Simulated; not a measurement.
CaSi47C48: results and run times by method

The system is a supercell of composition CaSi47C48. A run at the HSE06 level (96 atoms, 1×1×1 shifted k mesh) finished in 2.5 min, on 8 threads of an AMD EPYC 9R45 (Zen 5), building on an earlier run. Every run below took under five minutes.

Cell: 96 atoms, edges of 10.718, 10.718 and 10.129 Å, angles of 90°, 90° and 120°, 10.50 Å³ per atom. Single points with forces, run with an electronic-structure code. Settings: no spin polarisation. Each run used 8 threads of an AMD EPYC 9R45 (Zen 5).

Method  Basis                         k mesh         Gap (eV)  Largest force (eV/Å)  Wall time  Notes
PBE     PAW (an earlier set), 420 eV  2×2×2 shifted  0.01      0.279                 17 s       started from an earlier run; also populations and analysis of states
r²SCAN  PAW (an earlier set), 500 eV  1×1×1 shifted  0.03      0.135                 10 s
HSE06   PAW (an earlier set), 420 eV  1×1×1 shifted  –         0.190                 2.5 min    started from an earlier run; also populations and analysis of states

No ratio to PBE is drawn for r²SCAN or HSE06, since the runs differ in settings. At one k point in this cell, the results of HSE06 may be off.

The HSE06 run was launched with:
    dft run input.yaml --threads 8 --pin off --max-ram 19783MiB --backend cpu --events-out ev --progress --plain --runs-dir out

Each time is the wall time of a single run on a shared host, where other jobs can slow it. The program was a development build of December 2026, and later builds may differ in speed. Gaps lie between the cell's highest filled and lowest empty level on the k mesh. Results belong to these settings; their convergence is not shown here.
